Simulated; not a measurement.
# What PBE and HSE06 cost for Cd36GeS35

The system is a supercell of composition Cd36GeS35 with a charge of −1 per cell. A run at the HSE06 level (72 atoms, 1×1×1 shifted k mesh) took 2.1 min, on one NVIDIA H100 GPU and 4 threads of an AMD EPYC 7R13 (Zen 3), building on an earlier run.

Cell: 72 atoms, edges of 12.492, 12.492 and 13.535 Å, angles of 90°, 90° and 120°, 25.40 Å³ per atom. Single points with forces, run with an electronic-structure code. Settings: a 1×1×1 shifted k mesh; spin-polarised; total moment held. Each run used one NVIDIA H100 GPU and 4 threads of an AMD EPYC 7R13 (Zen 3).

| Method | Basis | Gap (eV) | Largest force (eV/Å) | Net moment (μB) | Wall time | Notes |
| --- | --- | --- | --- | --- | --- | --- |
| PBE | PAW (an earlier set), 420 eV | 0.50 | 0.030 | 1.00 | 13 s | started from an earlier run |
| r²SCAN | PAW (an earlier set), 500 eV | 0.76 | 0.075 | 1.00 | 12 s |  |
| HSE06 | PAW (an earlier set), 420 eV | – | 0.070 | – | 2.1 min | started from an earlier run; also populations, field gradients and analysis of states |

No ratio to PBE is drawn for r²SCAN or HSE06, since the runs differ in settings. At one k point in this cell, the results of HSE06 may be off.

Times are wall-clock times, each measured once on a host shared with other jobs, which makes it rough. Other jobs may have used the GPU too. The program was a development build of December 2026, and later builds may differ in speed. With spin, its times can include a search for a lower state. Gaps lie between the cell's highest filled and lowest empty level on the k mesh. The results hold for the settings shown, and need not be converged.
